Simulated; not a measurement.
# What PBEsol and r²SCAN cost for Ca2Pt

The system is a crystal of composition Ca2Pt. A relaxation of cell and atoms at the r²SCAN level (3 atoms, 10×10×10 k mesh) took 55 s, on 1 thread of an Arm Neoverse V1. Every run below took under a minute.

Starting cell: 3 atoms, space group Fm-3m, edges of 5.129 Å, angles of 60°, 31.81 Å³ per atom. Relaxation of cell and atoms, computed with an electronic-structure code. Settings: plane waves to 500 eV with PAW; a 10×10×10 k mesh; no spin polarisation. r²SCAN took 55 s on 1 thread of an Arm Neoverse V1. Result: relaxed volume 27.85 Å³/atom, no gap.

Starting cell: 3 atoms, space group Fm-3m, edges of 5.109 Å, angles of 60°, 31.44 Å³ per atom. Relaxation of cell and atoms, computed with an electronic-structure code. Further output: fields on a grid. Settings: plane waves to 420 eV with PAW; a 10×10×10 k mesh; no spin polarisation. PBEsol took 15 s on 1 thread of an Intel Xeon Platinum 8259CL (Cascade Lake). Result: relaxed volume 27.06 Å³/atom, no gap.

The r²SCAN run was launched with `dft run input.yaml --threads 1 --pin off --max-ram 2560MiB --backend cpu --events-out ev --progress --plain --runs-dir out`.

Each time is the wall time of a single run on a shared host, where other jobs can slow it. The times of the program are those of a development build of December 2026. The results hold for the settings shown, and need not be converged.
